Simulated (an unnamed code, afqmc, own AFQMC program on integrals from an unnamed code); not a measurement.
# Timings for C2H6FHfOSe: PBE, CCSD(T) and more

C2H6FHfOSe has 12 atoms, and is taken here as neutral and with spin multiplicity 2. A run at the CCSD(T)/def2-TZVPP level (312 basis functions) took 32 s in the unnamed code, on one NVIDIA H100 GPU and 2 threads of an AMD EPYC 7R13 (Zen 3).

Neighbour distances include: Hf–Se 2.58 Å, Hf–F 1.92 Å, Hf–O 1.91 Å, C–Se 1.97 Å. Single points, run with the unnamed code. Settings: unrestricted; core potential. Hardware for each run: one NVIDIA H100 GPU and 2 threads of an AMD EPYC 7R13 (Zen 3).

| Method | Basis | Energy (hartree) | Correlation energy (hartree) | Wall time | Notes |
| --- | --- | --- | --- | --- | --- |
| PBE | def2-TZVP (248 functions) | −2704.09960 | – | 1.7 s |  |
| r²SCAN | def2-TZVP (248 functions) | −2704.61208 | – | 2.3 s |  |
| B3LYP | def2-TZVP (248 functions) | −2704.78429 | – | 2.6 s |  |
| PBE0 | def2-TZVP (248 functions) | −2704.15174 | – | 3.2 s |  |
| ωB97M-V | def2-TZVP (248 functions) | −2704.41187 | – | 10 s |  |
| B2PLYP | def2-TZVP (248 functions) | −2703.95867 | – | 4.0 s | 22 frozen orbitals |
| MP2 | def2-QZVPP (578 functions) | −2702.37145 | −1.17557 | 10 s | 22 frozen orbitals |
| CCSD(T) | def2-TZVPP (312 functions) | −2702.30952 | −1.17355 | 32 s | 22 frozen orbitals |

No ratio to PBE/def2-TZVP is drawn for the higher levels, because of different settings or searches for a lower state.

The geometry is the same as above. Single point, computed with afqmc (an in-house AFQMC program). Settings: def2-SVP (150 functions); unrestricted; 37 correlated electrons; integrals made beforehand. AFQMC/CISD (phaseless, with the CISD trial state; statistical error 0.77 millihartree) result: energy −2701.44633 hartree.

The CCSD(T)/def2-TZVPP run was launched with `dft run in.yaml --threads 2 --pin off --events-out ev --progress --plain --max-ram 34560MiB --backend cuda --devices 0, --max-vram 37GiB`.

Times are wall-clock times, each measured once on a host shared with other jobs, which makes it rough. Other jobs may have used the GPU too. The unnamed code was a development build of December 2026, and later builds may differ in speed. Unless noted, its times include a search for a lower state from other starts. The results hold for the settings shown, and need not be converged.
